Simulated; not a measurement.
# What PBE and HSE06 cost for Ga63GeP64

The system is a supercell of composition Ga63GeP64 with a charge of −1 per cell. A run at the HSE06 level (128 atoms, 1×1×1 shifted k mesh) finished in 98 s, on one NVIDIA H100 GPU and 4 threads of an AMD EPYC 7R13 (Zen 3), building on an earlier run.

Cell: 128 atoms, edges of 15.420 Å, angles of 60°, 20.25 Å³ per atom. Single points with forces, computed with an electronic-structure code. Settings: no spin polarisation. Each run used one NVIDIA H100 GPU and 4 threads of an AMD EPYC 7R13 (Zen 3).
- PBE (plane waves to 420 eV with PAW (an earlier set); 2×2×2 shifted mesh; started from an earlier run; also populations and analysis of states): 46 s; gap 0.12 eV, largest force 0.227 eV/Å
- r²SCAN (plane waves to 500 eV with PAW (an earlier set); 2×2×2 shifted mesh): 24 s; gap 0.16 eV, largest force 0.269 eV/Å
- HSE06 (plane waves to 420 eV with PAW (an earlier set); 1×1×1 shifted mesh; started from an earlier run; also populations and analysis of states): 98 s; gap 0.55 eV, largest force 0.174 eV/Å

No ratio to PBE is drawn for r²SCAN or HSE06, since the runs differ in settings.

Times are wall-clock times, each measured once on a shared host, where other jobs can slow it. Other jobs may have used the GPU too. The times of the program are those of a development build of December 2026. Gaps lie between the cell's highest filled and lowest empty level on the k mesh. The results hold for the settings shown, and need not be converged.
